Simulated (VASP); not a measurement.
# What revPBE and r²SCAN cost for Al5

The system is a slab of composition Al5. A run at the r²SCAN level (5 atoms, 17×17×1 k mesh) took 4.3 min in VASP, with 1 MPI rank on an Intel Xeon.

Cell: 5 atoms, edges of 2.824, 2.824 and 25.222 Å, angles of 90°, 90° and 120°. Single points with forces and stress, run with VASP 6.6.1. Settings: a 17×17×1 k mesh; no spin polarisation. Hardware for each run: 1 MPI rank on an Intel Xeon.
- revPBE (plane waves to 400 eV with PAW (Al); also fields on a grid): 67 s; no gap, largest force 0.260 eV/Å
- r²SCAN (plane waves to 440 eV with PAW (Al)): 4.3 min; no gap, largest force 0.075 eV/Å

No cost ratio is given, since the runs differ in settings. The time of r²SCAN includes a first step with PBE, which took 82 s.

Each step of the r²SCAN run was launched with `mpirun -np 1 vasp_std > vasp.out`.

Times are wall-clock times, each measured once on a host shared with other jobs, which makes it rough. The results hold for the settings shown, and need not be converged.
